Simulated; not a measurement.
# The cost of calculations on C3H2AlO

C3H2AlO (SMILES C=C=[C]1[O+]=[Al-2]1) has 7 atoms, and is taken here with a charge of −1 and with spin multiplicity 1. A run at the CCSD(T)/def2-SVPD level (123 basis functions) needed 11 s, on 2 threads of an Arm Neoverse V2. Every run below took under a minute.

Neighbour distances include: Al–O 1.85 Å, Al–C 2.00 Å, C–O 1.39 Å, C–C 1.30 to 1.33 Å. Single points, run with an electronic-structure code. Each run used 2 threads of an Arm Neoverse V2.

| Method | Basis | Energy (hartree) | Correlation energy (hartree) | Wall time | Notes |
| --- | --- | --- | --- | --- | --- |
| MP2 | def2-TZVPPD (233 functions) | −432.34892 | −0.77889 | 5.1 s | 9 frozen orbitals |
| CCSD(T) | def2-SVPD (123 functions) | −431.99217 | −0.71910 | 11 s | 9 frozen orbitals |

No ratio is drawn from the two times, since the runs differ in settings.

Another geometry was used too. Neighbour distances include: Al–O 1.78 Å, Al–C 2.01 Å, C–O 1.43 Å, C–C 1.28 to 1.32 Å. Single point, run with an electronic-structure code. Settings: def2-SVPD (123 functions); no search from other starts. r²SCAN-D4 took 1.6 s on 2 threads of an Arm Neoverse V2. Result: energy −432.80271 hartree.

The CCSD(T)/def2-SVPD run was launched with `dft run input.yaml --threads 2 --pin off --max-ram 4350MiB --events-out events.jsonl --progress --plain --runs-dir runs`.

Each time is the wall time of a single run on a host shared with other jobs, which makes it rough. The times of the program are those of a development build of December 2026. Unless noted, its times include a search for a lower state from other starts. The results hold for the settings shown, and need not be converged.
